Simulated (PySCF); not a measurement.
# C6H6O4S2 at 3 levels of theory: results, times and hardware

C6H6O4S2 (SMILES COC(=O)c1sc(=O)sc1CO) has 18 atoms, and is taken here as neutral and with spin multiplicity 1. An NMR calculation at the B3LYP/pcSseg-1 level (248 basis functions) needed 68 s in PySCF, on 1 thread of an Intel Xeon Platinum 8259CL (Cascade Lake). Every run below took under five minutes.

Neighbour distances include: C–S 1.73 to 1.79 Å, C–O 1.19 to 1.42 Å, C–C 1.35 to 1.51 Å, O–H 0.97 Å. NMR calculations, computed with PySCF 2.14.0 (with in-house routines). Settings: pcSseg-1 (248 functions); density fitting. Hardware for each run: 1 thread of an Intel Xeon Platinum 8259CL (Cascade Lake).

| Method | Mean C shielding (ppm) | Mean H shielding (ppm) | HOMO–LUMO gap (eV) | Wall time | Notes |
| --- | --- | --- | --- | --- | --- |
| PBE | 56.7 | 27.14 | 3.16 | 2.1 min |  |
| B3LYP | 52.5 | 27.34 | 4.63 | 68 s |  |
| PBE0 | 59.4 | 27.24 | 5.02 | 2.0 min | also fields on a grid |

At the same numerical settings on the same kind of machine, B3LYP took about 0.53 times as long as PBE. A ratio under one can come from fewer iterations or a quieter host. No ratio to PBE is drawn for PBE0, since the runs differ in settings.

Times are wall-clock times, each measured once on a shared host, where other jobs can slow it. Results belong to these settings; their convergence is not shown here.
